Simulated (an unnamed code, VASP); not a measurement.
# VSi63 at 2 levels of theory: results, times and hardware

The system is a supercell of composition VSi63 with a charge of +1 per cell. A run at the HSE06 level (64 atoms, 1×1×1 shifted k mesh) finished in 21 s in the unnamed code, on one NVIDIA GB300 GPU and 8 threads of an Arm Neoverse V2.

Cell: 64 atoms, edges of 10.866 Å, angles of 90°, 20.04 Å³ per atom. Single point with forces, populations and analysis of states, run with the unnamed code. Settings: plane waves to 420 eV with PAW; a 1×1×1 shifted k mesh; no spin polarisation; symmetry off. HSE06 took 21 s on one NVIDIA GB300 GPU and 8 threads of an Arm Neoverse V2. Result: gap 1.54 eV, largest force 0.498 eV/Å.

The cell is the same as above. Single point with forces, stress and fields on a grid, computed with VASP 6.6.1. Settings: plane waves to 400 eV with PAW (Si, V_sv); a 1×1×1 shifted k mesh; no spin polarisation; symmetry off; PBEsol with 1 MPI rank on an Intel Xeon Platinum 8488C (Sapphire Rapids). Result: largest force 0.014 eV/Å.

Each time is the wall time of a single run on a shared host, where other jobs can slow it. Other jobs may have used the GPU too. The times of the unnamed code are those of a development build of December 2026. Gaps lie between the cell's highest filled and lowest empty level on the k mesh. The results hold for the settings shown, and need not be converged.
